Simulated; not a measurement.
# What r²SCAN and CCSD(T) cost for C3H5ClSeSi

C3H5ClSeSi (SMILES C#C[SiH](Cl)[Se]C) has 11 atoms, and is taken here as neutral and with spin multiplicity 1. A run at the CCSD(T)/def2-SVP level (135 basis functions) needed 17 s, on 4 threads of an Arm Neoverse V2. Every run below took under a minute.

Neighbour distances include: Si–Se 2.27 Å, C–Se 1.98 Å, Si–Cl 2.09 Å, Si–C 1.83 Å. Single points, run with an electronic-structure code. Each one ran with 4 threads of an Arm Neoverse V2.

| Method | Basis | Energy (hartree) | Correlation energy (hartree) | Wall time | Notes |
| --- | --- | --- | --- | --- | --- |
| MP2 | def2-TZVPP (295 functions) | −3265.94154 | −1.05696 | 8.1 s | 22 frozen orbitals |
| CCSD(T) | def2-SVP (135 functions) | −3265.12528 | −0.93342 | 17 s | 22 frozen orbitals |

No ratio is drawn from the two times, since the runs differ in settings.

Another geometry was used too. Neighbour distances include: Si–Se 2.29 Å, C–Se 1.96 Å, Si–Cl 2.03 Å, Si–C 1.84 Å. Single point, run with an electronic-structure code. Settings: def2-SVP (135 functions); no search from other starts. r²SCAN-D4 took 1.7 s on 4 threads of an Arm Neoverse V2. Result: energy −3267.83987 hartree.

The CCSD(T)/def2-SVP run was launched with `dft run input.yaml --threads 4 --pin off --max-ram 7830MiB --events-out events.jsonl --progress --plain --runs-dir runs`.

Each time is the wall time of a single run on a shared host, where other jobs can slow it. The program was a development build of December 2026, and later builds may differ in speed. Unless noted, its times include a search for a lower state from other starts. The results hold for the settings shown, and need not be converged.
